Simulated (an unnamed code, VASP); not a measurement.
# PbAsP3: results and run times by method

The system is a crystal of composition PbAsP3. A relaxation of cell and atoms at the r²SCAN+rVV10 level (5 atoms, 6×6×6 k mesh) needed 42 min in VASP, with 1 MPI rank on an AMD EPYC (Zen 3).

Starting cell: 5 atoms, space group I-4m2, edges of 5.237 Å, angles of 122.1°, 122.1° and 86.4°, 19.62 Å³ per atom. Relaxation of cell and atoms, computed with VASP 6.6.1. Settings: plane waves to 550 eV with PAW (As, P, Pb_d); a 6×6×6 k mesh; no spin polarisation. r²SCAN+rVV10 took 42 min with 1 MPI rank on an AMD EPYC (Zen 3). Result: relaxed volume 20.05 Å³/atom, no gap.

The time of r²SCAN+rVV10 includes a first relaxation with PBE, which took 9.2 min.

Starting cell: 5 atoms, space group I-4m2, edges of 6.982 Å, angles of 138.9°, 138.9° and 59.5°, 29.12 Å³ per atom. Relaxation of cell and atoms, run with the unnamed code. Further output: fields on a grid. Settings: plane waves to 420 eV with PAW; a 6×6×6 k mesh; no spin polarisation; PBEsol. Result: relaxed volume 19.62 Å³/atom, no gap.

Each step of the r²SCAN+rVV10 run was launched with `mpirun -np 1 vasp_std > vasp.out`.

Times are wall-clock times, each measured once on a host shared with other jobs, which makes it rough. The results hold for the settings shown, and need not be converged.
